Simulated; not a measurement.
SiH3F: results and run times by method

SiH3F has 5 atoms, and is taken here as neutral and with spin multiplicity 1. A run at the CCSD(T)/def2-TZVPP level (115 basis functions) finished in 3.8 s, on 2 threads of an Intel Xeon Platinum 8488C (Sapphire Rapids).

Neighbour distances: Si–H 1.52 Å, F–H 0.93 Å. No bond of normal length joins SiH2 and HF, which come within 2.25 Å. Single points, run with an electronic-structure code. Each one ran with 2 threads of an Intel Xeon Platinum 8488C (Sapphire Rapids).

Method     Basis                       Energy (hartree)  Correlation energy (hartree)  HOMO–LUMO gap (eV)  Wall time  Notes
LDA        def2-TZVPP (115 functions)  −389.28594        –                             –                   0.40 s
PBE-D4     def2-TZVPP (115 functions)  −390.86705        –                             –                   0.60 s
B97M-V     def2-TZVPP (115 functions)  −391.00447        –                             –                   1.9 s
r²SCAN-D4  def2-TZVPP (115 functions)  −391.04001        –                             –                   0.95 s
HF         STO-3G (17 functions)       −385.25664        –                             –                   0.10 s
B3LYP-D4   def2-TZVPP (115 functions)  −391.14656        –                             –                   0.70 s
PBE0-D4    def2-TZVPP (115 functions)  −390.89401        –                             4.42                0.70 s
ωB97M-V    def2-TZVPP (115 functions)  −391.06179        –                             –                   1.8 s
B2PLYP     def2-TZVPP (115 functions)  −390.93890        –                             –                   1.1 s      6 frozen orbitals
MP2        def2-QZVPP (217 functions)  −390.52864        −0.42077                      –                   3.9 s      6 frozen orbitals
RPA@PBE    def2-TZVPP (115 functions)  −390.72027        −0.65365                      –                   1.0 s      6 frozen orbitals
CCSD(T)    def2-TZVPP (115 functions)  −390.51967        −0.42524                      –                   3.8 s      6 frozen orbitals

With matching settings and hardware, B2PLYP/def2-TZVPP took about 0.62 times as long as B97M-V/def2-TZVPP, RPA@PBE/def2-TZVPP about 0.54 times and CCSD(T)/def2-TZVPP about 2.0 times. A ratio under one can come from fewer iterations or a quieter host. No ratio to B97M-V/def2-TZVPP is drawn for B3LYP-D4/def2-TZVPP, PBE0-D4/def2-TZVPP or MP2/def2-QZVPP, because of different settings or a very short run.

The CCSD(T)/def2-TZVPP run was launched with:
    dft run in.yaml --threads 2 --pin off --events-out ev --progress --plain --max-ram 4352MiB

Each time is the wall time of a single run on a host shared with other jobs, which makes it rough. The program was a development build of December 2026, and later builds may differ in speed. Unless noted, its times include a search for a lower state from other starts. The results hold for the settings shown, and need not be converged.
